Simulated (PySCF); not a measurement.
# Timings for ReH5: BLYP, ωB97X and more

ReH5 has 6 atoms, and is taken here with a charge of −1 and with spin multiplicity 2. A run at the ωB97X level (57 basis functions) took 3.4 s in PySCF, on 2 threads of an Arm Neoverse V1, building on an earlier run. Every run below took under ten seconds.

Neighbour distances: Re–H 1.66 to 1.80 Å. Single points with forces, computed with PySCF 2.14.0. Settings: Re def2-SVP with ECP60, H def2-SVP (57 functions); unrestricted; density fitting; started from an earlier run. Each one ran with 2 threads of an Arm Neoverse V1.
- BLYP: 2.6 s; energy −81.17104 hartree
- TPSS: 4.5 s; energy −81.21623 hartree
- r²SCAN: 4.7 s; energy −81.23383 hartree
- ωB97X: 3.4 s; energy −81.20140 hartree

No ratio to BLYP is drawn for TPSS, r²SCAN or ωB97X, because of a start from an earlier run. The highest filled level lies above zero in at least one run, where the extra charge is then held only by the finite basis. ⟨S²⟩ of the unrestricted determinant reaches 1.00, against 0.75 for a pure spin state.

The ωB97X run was launched with `OMP_NUM_THREADS=2 python run.py`.

Each time is the wall time of a single run on a shared host, where other jobs can slow it. The results hold for the settings shown, and need not be converged.
